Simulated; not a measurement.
# The cost of calculations on Na2Sn

Na2Sn has 3 atoms, and is taken here with a charge of +1 and with spin multiplicity 2. A run at the PBE0-D4/def2-TZVP level (114 basis functions) took 20 s, on 4 threads of an Arm Neoverse V2. Every run below took under a minute.

Neighbour distances: Na–Sn 3.03 Å, Na–Na 4.07 Å. Single points, run with an electronic-structure code. Settings: def2-TZVP (114 functions); unrestricted; core potential. Hardware for each run: 4 threads of an Arm Neoverse V2.
- PBE-D4 (no search from other starts; started from an earlier run): 3.5 s; energy −538.46522 hartree
- r²SCAN-D4 (no search from other starts; started from an earlier run): 8.0 s; energy −538.72136 hartree
- PBE0-D4: 20 s; energy −538.50345 hartree

No ratio to PBE-D4 is drawn for r²SCAN-D4 or PBE0-D4, because of different settings or a start from an earlier run. ⟨S²⟩ of the unrestricted determinant reaches 1.56, against 0.75 for a pure spin state.

The PBE0-D4 run was launched with `dft run in.yaml --threads 4 --pin off --events-out ev --progress --plain --max-ram 3916MiB`.

Times are wall-clock times, each measured once on a shared host, where other jobs can slow it. The program was a development build of December 2026, and later builds may differ in speed. Unless noted, its times include a search for a lower state from other starts. Results belong to these settings; their convergence is not shown here.
